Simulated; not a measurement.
The cost of calculations on Si2PH6

Si2PH6 has 9 atoms, and is taken here as neutral and with spin multiplicity 2. A run at the r²SCAN-D4/def2-SVP level (84 basis functions) took 2.9 s, on 2 threads of an Arm Neoverse V1. Every run below took under ten seconds.

Neighbour distances: Si–P 2.27 to 2.30 Å, Si–Si 2.32 Å, P–H 1.38 Å, Si–H 1.46 to 1.49 Å. No bond of normal length joins Si2PH4, H and H, which come within 0.80 Å. Single points, run with an electronic-structure code. Settings: unrestricted. Each one ran with 2 threads of an Arm Neoverse V1.

Method     Basis                    Energy (hartree)  Wall time  Notes
r²SCAN-D4  def2-SVP (84 functions)  −923.47603        2.9 s      no search from other starts
HF         STO-3G (33 functions)    −911.46043        0.30 s

No ratio is drawn from the two times, since the runs differ in settings.

The r²SCAN-D4/def2-SVP run was launched with:
    dft run input.yaml --threads 2 --pin off --max-ram 4350MiB --events-out events.jsonl --progress --plain --runs-dir runs

Each time is the wall time of a single run on a host shared with other jobs, which makes it rough. The program was a development build of December 2026, and later builds may differ in speed. Unless noted, its times include a search for a lower state from other starts. Results belong to these settings; their convergence is not shown here.
